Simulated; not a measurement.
# What HF and PBE0 cost for TaH3SOF4

TaH3SOF4 has 10 atoms, and is taken here as neutral and with spin multiplicity 1. A geometry optimisation at the PBE0/def2-SVP level (135 basis functions) finished in 1.8 min, on 4 threads of an Arm Neoverse V1.

Neighbour distances at the start: Ta–F 1.85 to 1.89 Å, Ta–O 1.97 Å, S–H 1.35 to 1.38 Å, O–H 0.97 Å. No bond of normal length joins TaHOF4 and H2S, which come within 2.22 Å. Geometry optimisation, computed with an electronic-structure code. Settings: def2-SVP (135 functions); core potential. PBE0 took 1.8 min on 4 threads of an Arm Neoverse V1. Result: energy −930.84484 hartree, dipole 4.35 D.

Neighbour distances at the start: Ta–F 1.84 to 1.88 Å, Ta–O 1.96 Å, S–H 1.34 to 1.37 Å, O–H 0.95 Å. No bond of normal length joins TaHOF4 and H2S, which come within 2.22 Å. Geometry optimisation, run with an electronic-structure code. Settings: def2-SVP (135 functions); core potential. HF took 44 s on 2 threads of an AMD EPYC 9R45 (Zen 5). Result: energy −928.09997 hartree, dipole 4.48 D.

The PBE0 run was launched with `dft run input.yaml --threads 4 --pin off --max-ram 5120MiB --backend cpu --events-out ev --progress --plain --runs-dir out`.

Times are wall-clock times, each measured once on a shared host, where other jobs can slow it. The program was a development build of December 2026, and later builds may differ in speed. Unless noted, its times include a search for a lower state from other starts. Results belong to these settings; their convergence is not shown here.
